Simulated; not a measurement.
# What PBE and CCSD(T) cost for Li7

Li7 has 7 atoms, and is taken here with a charge of −1 and with spin multiplicity 1. A run at the CCSD(T)/def2-TZVPD level (119 basis functions) took 9.0 s, on 4 threads of an Arm Neoverse V1, building on an earlier run. Every run below took under ten seconds.

Neighbour distances: Li–Li 2.87 to 3.04 Å. Single points, run with an electronic-structure code. Settings: def2-TZVPD (119 functions). Each run used 4 threads of an Arm Neoverse V1.

| Method | Energy (hartree) | Correlation energy (hartree) | HOMO–LUMO gap (eV) | Wall time | Notes |
| --- | --- | --- | --- | --- | --- |
| PBE | −52.49674 | – | 0.24 | 1.1 s | no search from other starts; started from an earlier run |
| r²SCAN | −52.60801 | – | 0.36 | 2.5 s | no search from other starts; started from an earlier run |
| PBE0 | −52.52042 | – | 1.01 | 2.5 s |  |
| CCSD(T) | −52.50750 | −0.40038 | – | 9.0 s | no frozen orbitals; no search from other starts; started from an earlier run |

No ratio to PBE is drawn for r²SCAN, PBE0 or CCSD(T), because of different settings or a start from an earlier run. The highest filled level lies above zero in at least one run, where the extra charge is then held only by the finite basis.

The CCSD(T) run was launched with `dft run in.yaml --threads 4 --pin off --events-out ev --progress --plain --max-ram 3916MiB`.

Times are wall-clock times, each measured once on a shared host, where other jobs can slow it. The times of the program are those of a development build of December 2026. Unless noted, its times include a search for a lower state from other starts. The results hold for the settings shown, and need not be converged.
